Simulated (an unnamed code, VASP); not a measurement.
The cost of calculations on IrCoAl2

The system is a crystal of composition IrCoAl2. A relaxation of cell and atoms at the r²SCAN level (4 atoms, 14×14×14 k mesh) finished in 4.3 min in the unnamed code, on 1 thread of an Arm Neoverse V1.

Starting cell: 4 atoms, space group Fm-3m, edges of 4.167 Å, angles of 60°, 12.79 Å³ per atom. Relaxation of cell and atoms, computed with the unnamed code. Further output: populations. Settings: plane waves to 500 eV with PAW; a 14×14×14 k mesh; spin-polarised. r²SCAN took 4.3 min on 1 thread of an Arm Neoverse V1. Result: relaxed volume 12.55 Å³/atom, no gap, net moment 0.39 μB.

The cell is the same as at the start above. Single point, computed with VASP 6.6.1. Settings: plane waves to 600 eV with PAW (Al, Co, Ir); a 6×6×6 k mesh; no spin polarisation; PBE. Result: no gap, pressure 0.2 GPa.

The r²SCAN run was launched with:
    dft run input.yaml --threads 1 --pin off --max-ram 2560MiB --backend cpu --events-out ev --progress --plain --runs-dir out

Times are wall-clock times, each measured once on a shared host, where other jobs can slow it. The unnamed code was a development build of December 2026, and later builds may differ in speed. With spin, its times can include a search for a lower state. Some runs may not have reached the lowest state. The results hold for the settings shown, and need not be converged.
